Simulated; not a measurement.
# LiB2NH2: results and run times by method

LiB2NH2 has 6 atoms, and is taken here as neutral and with spin multiplicity 3, which need not be its ground state. A run at the PBE0/def2-TZVPD level (146 basis functions) took 3.2 min, on 1 thread of an Intel Xeon at 2.5 GHz (Skylake/Cascade Lake). Every run below took under five minutes.

Neighbour distances: B–N 1.28 to 1.39 Å, Li–B 2.09 Å, B–H 1.20 Å. Single point, run with an electronic-structure code. Settings: def2-TZVPD (146 functions); unrestricted. PBE0 took 3.2 min on 1 thread of an Intel Xeon at 2.5 GHz (Skylake/Cascade Lake). Result: energy −112.93236 hartree.

Another geometry was used too. Neighbour distances: B–N 1.27 to 1.38 Å, Li–B 2.01 Å, B–H 1.18 Å. Single point, computed with an electronic-structure code. Settings: def2-SVP (61 functions); unrestricted; no search from other starts. r²SCAN-D4 took 11 s on 1 thread of an Intel Xeon at 2.5 GHz (Skylake/Cascade Lake). Result: energy −112.90366 hartree.

The PBE0/def2-TZVPD run was launched with `dft run input.yaml --threads 1 --pin off --max-ram 2610MiB --events-out events.jsonl --progress --plain --runs-dir runs`.

Each time is the wall time of a single run on a shared host, where other jobs can slow it. The times of the program are those of a development build of December 2026. Unless noted, its times include a search for a lower state from other starts. The results hold for the settings shown, and need not be converged.
